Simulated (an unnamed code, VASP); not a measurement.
How long does HSE06 take for LaP?

The system is a crystal of composition LaP. A run at the HSE06 level (2 atoms, 4×4×4 k mesh) finished in 5.8 min in VASP, with 1 MPI rank on an Intel Xeon Platinum 8488C (Sapphire Rapids).

Cell: 2 atoms, space group Pm-3m, edges of 3.650 Å, angles of 90°, 24.31 Å³ per atom. Single points, computed with VASP 6.6.1. Settings: no spin polarisation.

Method  Basis                k mesh  Gap (eV)  Pressure (GPa)  Wall time  Hardware                                                 Notes
PBE     PAW (La, P), 500 eV  6×6×6   none      −0.6            10 s       1 MPI rank, Intel Xeon                                   also fields on a grid
r²SCAN  PAW (La, P), 520 eV  3×3×3   none      −0.4            23 s       1 MPI rank, Intel Xeon Platinum 8488C (Sapphire Rapids)
HSE06   PAW (La, P), 400 eV  4×4×4   none      −0.7            5.8 min    1 MPI rank, Intel Xeon Platinum 8488C (Sapphire Rapids)  also fields on a grid

No ratio to PBE is drawn for r²SCAN or HSE06, since the runs differ in hardware and settings. The times of r²SCAN and HSE06 include a first step with PBE, which took 5.4 s and 5.2 s.

Starting cell: 2 atoms, space group Pm-3m, edges of 3.640 Å, angles of 90°, 24.12 Å³ per atom. Relaxations of cell and atoms, computed with the unnamed code. Further output: fields on a grid. Settings: a 12×12×12 k mesh; no spin polarisation.

Method  Basis        Relaxed volume (Å³/atom)  Gap (eV)  Hardware
PBE     PAW, 420 eV  24.14                     none      4 threads, Intel Xeon Platinum 8375C (Ice Lake)
r²SCAN  PAW, 500 eV  24.31                     none      4 threads, Arm Neoverse V1

Each step of the HSE06 run was launched with:
    mpirun -np 1 vasp_std > vasp.out

Times are wall-clock times, each measured once on a shared host, where other jobs can slow it. The 3×3×3 mesh is coarse, and a denser one would cost more. Results belong to these settings; their convergence is not shown here.
